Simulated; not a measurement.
# The cost of calculations on CH3AlS

CH3AlS has 6 atoms, and is taken here with a charge of +1 and with spin multiplicity 2. A run at the CCSD(T)/def2-TZVPP level (157 basis functions) needed 45 s, on 2 threads of an Arm Neoverse V1. Every run below took under a minute.

Neighbour distances include: Al–S 2.11 Å, C–S 1.91 Å, Al–C 1.91 Å, Al–H 1.57 Å. Single points, run with an electronic-structure code. Settings: unrestricted. Hardware for each run: 2 threads of an Arm Neoverse V1.

| Method | Basis | Energy (hartree) | Correlation energy (hartree) | Wall time | Notes |
| --- | --- | --- | --- | --- | --- |
| PBE-D4 | def2-TZVPP (157 functions) | −679.86841 | – | 14 s |  |
| r²SCAN-D4 | def2-TZVPP (157 functions) | −680.14747 | – | 29 s |  |
| B3LYP-D4 | def2-TZVPP (157 functions) | −680.27142 | – | 22 s |  |
| PBE0-D4 | def2-TZVPP (157 functions) | −679.92428 | – | 20 s |  |
| ωB97M-V | def2-TZVPP (157 functions) | −680.16186 | – | 43 s |  |
| B2PLYP | def2-TZVPP (157 functions) | −679.94157 | – | 11 s | 11 frozen orbitals |
| MP2 | def2-QZVPP (287 functions) | −679.21244 | −0.39824 | 42 s | 11 frozen orbitals |
| CCSD(T) | def2-TZVPP (157 functions) | −679.22193 | −0.42776 | 45 s | 11 frozen orbitals |

No ratio to PBE-D4/def2-TZVPP is drawn for the higher levels, because of different settings or searches for a lower state.

The CCSD(T)/def2-TZVPP run was launched with `dft run in.yaml --threads 2 --pin off --events-out ev --progress --plain --max-ram 4352MiB`.

Each time is the wall time of a single run on a host shared with other jobs, which makes it rough. The times of the program are those of a development build of December 2026. Unless noted, its times include a search for a lower state from other starts. The results hold for the settings shown, and need not be converged.
